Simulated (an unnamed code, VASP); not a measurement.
# Cs3PbSn2Br9 at 2 levels of theory: results, times and hardware

The system is an interface cell of composition Cs3PbSn2Br9. A run at the HSE06 level (15 atoms, 4×4×1 k mesh) needed 2.1 min in the unnamed code, on 7 threads of an Arm Neoverse V2.

Cell: 15 atoms, edges of 5.882, 5.882 and 17.193 Å, angles of 90°. Single point with forces, populations and analysis of states, run with the unnamed code. Settings: plane waves to 420 eV with PAW; a 4×4×1 k mesh; no spin polarisation. HSE06 took 2.1 min on 7 threads of an Arm Neoverse V2. Result: gap 1.65 eV, largest force 0.012 eV/Å.

The cell is the same as above. Single point with forces and stress, computed with VASP 6.6.1. Settings: plane waves to 400 eV with PAW (Br, Cs_sv, Pb_d, Sn_d); a 5×5×1 k mesh; no spin polarisation; PBEsol with 1 MPI rank on an AMD EPYC (Zen 5). Result: gap 2.04 eV.

The HSE06 run was launched with `dft run in.yaml --threads 7 --pin off --max-ram 13300MiB --runs-dir r --events-out ev --progress --plain`.

Times are wall-clock times, each measured once on a shared host, where other jobs can slow it. The unnamed code was a development build of December 2026, and later builds may differ in speed. Gaps lie between the cell's highest filled and lowest empty level on the k mesh. The results hold for the settings shown, and need not be converged.
